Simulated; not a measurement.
# Timings for C2H6Ag: PBE, CCSD(T) and more

C2H6Ag (SMILES CC.[Ag+]) has 9 atoms, and is taken here with a charge of +1 and with spin multiplicity 1. A run at the CCSD(T)/def2-TZVPPD level (232 basis functions) needed 2.5 min, on 4 threads of an Arm Neoverse V1.

Neighbour distances: C–C 1.52 Å, C–H 1.09 to 1.12 Å. No bond of normal length joins Ag and C2H6, which come within 2.39 Å. Single points, run with an electronic-structure code. Settings: def2-TZVPPD (232 functions); core potential. Hardware for each run: 4 threads of an Arm Neoverse V1.

| Method | Energy (hartree) | Correlation energy (hartree) | HOMO–LUMO gap (eV) | Wall time | Notes |
| --- | --- | --- | --- | --- | --- |
| PBE-D4 | −226.45750 | – | – | 1.9 s |  |
| r²SCAN-D4 | −226.55903 | – | – | 3.6 s |  |
| B3LYP-D4 | −226.63550 | – | – | 2.3 s |  |
| PBE0-D4 | −226.46536 | – | 5.23 | 2.1 s |  |
| ωB97M-V | −226.44907 | – | – | 7.5 s |  |
| CCSD(T) | −226.18787 | −1.03212 | – | 2.5 min | 2 frozen orbitals |

On like hardware and at like settings, r²SCAN-D4 took about 1.9 times as long as PBE-D4, ωB97M-V about 4.0 times and CCSD(T) about 82 times.

The CCSD(T) run was launched with `dft run in.yaml --threads 4 --pin off --events-out ev --progress --plain --max-ram 9574MiB`.

Each time is the wall time of a single run on a host shared with other jobs, which makes it rough. The program was a development build of December 2026, and later builds may differ in speed. Unless noted, its times include a search for a lower state from other starts. The results hold for the settings shown, and need not be converged.
